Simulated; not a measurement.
# What HF and r²SCAN cost for CHAlNaSi

CHAlNaSi (SMILES [Na][Al+][C]#[SiH]) has 5 atoms, and is taken here with a charge of +1 and with spin multiplicity 1. A run at the r²SCAN-D4/def2-SVP level (70 basis functions) needed 4.2 s, on 1 thread of an AMD EPYC (Zen 3). Every run below took under ten seconds.

Neighbour distances: Na–Al 2.84 Å, Si–C 1.71 Å, Al–C 1.88 Å, Si–H 1.45 Å. Single points, run with an electronic-structure code. Each one ran with 1 thread of an AMD EPYC (Zen 3).

| Method | Basis | Energy (hartree) | Wall time | Notes |
| --- | --- | --- | --- | --- |
| r²SCAN-D4 | def2-SVP (70 functions) | −732.22753 | 4.2 s | no search from other starts |
| HF | STO-3G (33 functions) | −722.14467 | 0.51 s |  |

No cost ratio is given, since the runs differ in settings.

The r²SCAN-D4/def2-SVP run was launched with `dft run input.yaml --threads 1 --pin off --max-ram 2610MiB --events-out events.jsonl --progress --plain --runs-dir runs`.

Times are wall-clock times, each measured once on a shared host, where other jobs can slow it. The program was a development build of December 2026, and later builds may differ in speed. Unless noted, its times include a search for a lower state from other starts. The results hold for the settings shown, and need not be converged.
